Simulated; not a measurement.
The cost of calculations on Cu33Cl32

The system is a supercell of composition Cu33Cl32 with a charge of +1 per cell. A run at the HSE06 level (65 atoms, 1×1×1 shifted k mesh) took 30 s, on one NVIDIA GB200 GPU and 8 threads of an Arm Neoverse V2. Every run below took under a minute.

Cell: 65 atoms, edges of 10.579 Å, angles of 90°, 18.22 Å³ per atom. Single point with forces, populations and analysis of states, computed with an electronic-structure code. Settings: plane waves to 420 eV with PAW; a 1×1×1 shifted k mesh; no spin polarisation; symmetry off. HSE06 took 30 s on one NVIDIA GB200 GPU and 8 threads of an Arm Neoverse V2. Result: gap 2.12 eV, largest force 0.525 eV/Å.

The forces show that the atoms are well away from equilibrium.

Starting cell: 65 atoms, edges of 10.579 Å, angles of 90°, 18.22 Å³ per atom. Its atoms' positions may differ from those above. Relaxation of the atoms, run with an electronic-structure code. Further output: populations. Settings: plane waves to 420 eV with PAW; a 1×1×1 shifted k mesh; no spin polarisation; symmetry off. PBEsol took 21 s on one NVIDIA GB200 GPU and 8 threads of an Arm Neoverse V2. Result: gap 0.90 eV.

The HSE06 run was launched with:
    dft run in.yaml --threads 8 --pin off --max-ram 118750MiB --runs-dir r --events-out ev --progress --plain --backend cuda --devices 0, --max-vram 170GiB

Each time is the wall time of a single run on a host shared with other jobs, which makes it rough. Other jobs may have used the GPU too. The times of the program are those of a development build of December 2026. Gaps lie between the cell's highest filled and lowest empty level on the k mesh. The results hold for the settings shown, and need not be converged.
